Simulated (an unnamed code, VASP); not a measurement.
AlH3O3: results and run times by method

The system is a periodic cell of composition AlH3O3. A run at the r²SCAN level (28 atoms, 5×4×5 k mesh) finished in 9.2 min in VASP, on one NVIDIA H100 GPU and 1 MPI rank on an AMD EPYC 7R13 (Zen 3).

Starting cell: 28 atoms, space group Pnma, edges of 5.019, 7.048 and 5.034 Å, angles of 90°, 6.36 Å³ per atom. Relaxation of the atoms, run with the unnamed code. Further output: populations, fields on a grid and field gradients. Settings: plane waves to 420 eV with PAW; a 5×4×5 k mesh; no spin polarisation; PBE. Result: gap 5.79 eV.

Cell: 28 atoms, space group Pnma, edges of 5.019, 7.048 and 5.034 Å, angles of 90°, 6.36 Å³ per atom. Single point with forces, stress and field gradients, run with VASP 6.6.1. Settings: plane waves to 580 eV with PAW (Al, H, O); a 5×4×5 k mesh; no spin polarisation. r²SCAN took 9.2 min on one NVIDIA H100 GPU and 1 MPI rank on an AMD EPYC 7R13 (Zen 3). Result: gap 6.49 eV, pressure −6.9 GPa, largest force 0.290 eV/Å.

The time of r²SCAN includes a first step with PBE, which took 3.5 min.

Each step of the r²SCAN run was launched with:
    mpirun -np 1 vasp_std > vasp.out

Times are wall-clock times, each measured once on a host shared with other jobs, which makes it rough. Other jobs may have used the GPU too. The unnamed code was a development build of December 2026. Gaps are read on the k mesh, which can miss the band edges. The results hold for the settings shown, and need not be converged.
